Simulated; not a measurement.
# The cost of calculations on Ga3P2

Ga3P2 has 5 atoms, and is taken here as neutral and with spin multiplicity 2. A run at the CCSD(T)/def2-SVP level (132 basis functions) took 60 s, on 4 threads of an Arm Neoverse V2, building on an earlier run. Every run below took under five minutes.

Neighbour distances: Ga–Ga 2.77 Å, Ga–P 2.41 to 2.78 Å, P–P 2.13 Å. Single points, run with an electronic-structure code. Settings: unrestricted; no search from other starts; started from an earlier run. Hardware for each run: 4 threads of an Arm Neoverse V2.

| Method | Basis | Energy (hartree) | Correlation energy (hartree) | Dipole (D) | Wall time | Notes |
| --- | --- | --- | --- | --- | --- | --- |
| PBE-D4 | def2-TZVP (218 functions) | −6456.20392 | – | 1.19 | 6.0 s | also forces |
| r²SCAN-D4 | def2-TZVP (218 functions) | −6457.27501 | – | – | 17 s |  |
| HF | def2-TZVP (218 functions) | −6451.26477 | – | – | 14 s |  |
| PBE0-D4 | def2-TZVP (218 functions) | −6456.35251 | – | – | 16 s |  |
| r²SCANh-D4 | def2-TZVP (218 functions) | −6457.23505 | – | – | 26 s |  |
| MP2 | def2-TZVP (218 functions) | −6452.19912 | −0.93435 | – | 16 s | 37 frozen orbitals |
| RPA@PBE | def2-TZVP (218 functions) | −6452.58978 | −1.42918 | – | 10 s | 37 frozen orbitals |
| CCSD(T) | def2-SVP (132 functions) | −6451.15411 | −0.87549 | – | 60 s | 37 frozen orbitals |

No ratio to PBE-D4/def2-TZVP is drawn for the higher levels, since the runs differ in settings. ⟨S²⟩ of the unrestricted determinant reaches 0.93, against 0.75 for a pure spin state.

The CCSD(T)/def2-SVP run was launched with `dft run in.yaml --threads 4 --pin off --events-out ev --progress --plain --max-ram 4787MiB`.

Each time is the wall time of a single run on a shared host, where other jobs can slow it. The times of the program are those of a development build of December 2026. Results belong to these settings; their convergence is not shown here.
